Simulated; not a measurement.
C4H5ClSSi at 4 levels of theory: results, times and hardware

C4H5ClSSi (SMILES [SiH3]c1sccc1Cl) has 12 atoms, and is taken here as neutral and with spin multiplicity 1. A run at the CCSD(T)/def2-SVP level (135 basis functions) took 23 s, on 2 threads of an Intel Xeon Platinum 8259CL (Cascade Lake). Every run below took under a minute.

Neighbour distances include: C–Cl 1.74 Å, C–S 1.73 to 1.74 Å, Si–C 1.87 Å, C–C 1.37 to 1.43 Å. Single points, computed with an electronic-structure code. Hardware for each run: 2 threads of an Intel Xeon Platinum 8259CL (Cascade Lake).

Method   Basis                       Energy (hartree)  Correlation energy (hartree)  HOMO–LUMO gap (eV)  Dipole (D)  Wall time  Notes
PBE0     def2-SVPD (198 functions)   −1302.25552       –                             5.93                1.49        11 s       also forces
MP2      def2-TZVPP (320 functions)  −1301.53902       −1.12359                      –                   –           19 s       19 frozen orbitals
CCSD(T)  def2-SVP (135 functions)    −1300.82788       −0.98486                      –                   –           23 s       19 frozen orbitals

No ratio to PBE0/def2-SVPD is drawn for MP2/def2-TZVPP or CCSD(T)/def2-SVP, since the runs differ in settings.

Another geometry was used too. Neighbour distances include: C–Cl 1.72 Å, C–S 1.72 to 1.73 Å, Si–C 1.88 Å, C–C 1.36 to 1.41 Å. Single point, computed with an electronic-structure code. Settings: def2-SVP (135 functions); no search from other starts. r²SCAN-D4 took 3.0 s on 2 threads of an Intel Xeon Platinum 8259CL (Cascade Lake). Result: energy −1302.65977 hartree, HOMO–LUMO gap 4.45 eV.

The CCSD(T)/def2-SVP run was launched with:
    dft run input.yaml --threads 2 --pin off --max-ram 5220MiB --events-out events.jsonl --progress --plain --runs-dir runs

Each time is the wall time of a single run on a shared host, where other jobs can slow it. The program was a development build of December 2026, and later builds may differ in speed. Unless noted, its times include a search for a lower state from other starts. The results hold for the settings shown, and need not be converged.
